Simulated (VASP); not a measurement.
# Th2Hg at 4 levels of theory: results, times and hardware

The system is a crystal of composition Th2Hg. A run at the HSE06 level (6 atoms, 3×2×2 k mesh) needed 51 min in VASP, with 1 MPI rank on an AMD EPYC 9R14 (Zen 4).

Cell: 6 atoms, space group I4/mcm, edges of 6.240 Å, angles of 102.9°, 102.9° and 123.6°, 29.73 Å³ per atom. Single points with forces and stress, computed with VASP 6.6.1. Settings: a 6×6×6 k mesh; no spin polarisation.
- PBE (plane waves to 500 eV with PAW (Hg, Th)): 4.4 min with 1 MPI rank on an AMD EPYC (Zen 5); no gap, pressure 0.3 GPa, largest force 0.001 eV/Å
- PBEsol (plane waves to 500 eV with PAW (Hg, Th)): 4.0 min with 1 MPI rank on an AMD EPYC (Zen 5); no gap, pressure −3.3 GPa, largest force 0.057 eV/Å
- r²SCAN (plane waves to 800 eV with PAW (Hg, Th)): 26 min with 1 MPI rank on an Intel Xeon; no gap, pressure −0.1 GPa, largest force 0.016 eV/Å

No ratio to PBE is drawn for r²SCAN, since the runs differ in hardware and settings. The time of r²SCAN includes a first step with PBE, which took 6.5 min.

Another cell: 6 atoms, space group I4/mcm, edges of 6.002, 6.458 and 6.458 Å, angles of 102.5°, 117.7° and 62.3°, 32.71 Å³ per atom. Single point with forces and stress, run with VASP 6.6.1. Settings: plane waves to 400 eV with PAW (Hg, Th); a 3×2×2 k mesh; no spin polarisation; symmetry off. HSE06 took 51 min with 1 MPI rank on an AMD EPYC 9R14 (Zen 4). Result: pressure −5.4 GPa, largest force 0.613 eV/Å.

The forces show that the atoms are well away from equilibrium. The time of HSE06 includes a first step with PBE, which took 50 s.

Each step of the HSE06 run was launched with `mpirun -np 1 vasp_std > vasp.out`.

Times are wall-clock times, each measured once on a host shared with other jobs, which makes it rough. Results belong to these settings; their convergence is not shown here.
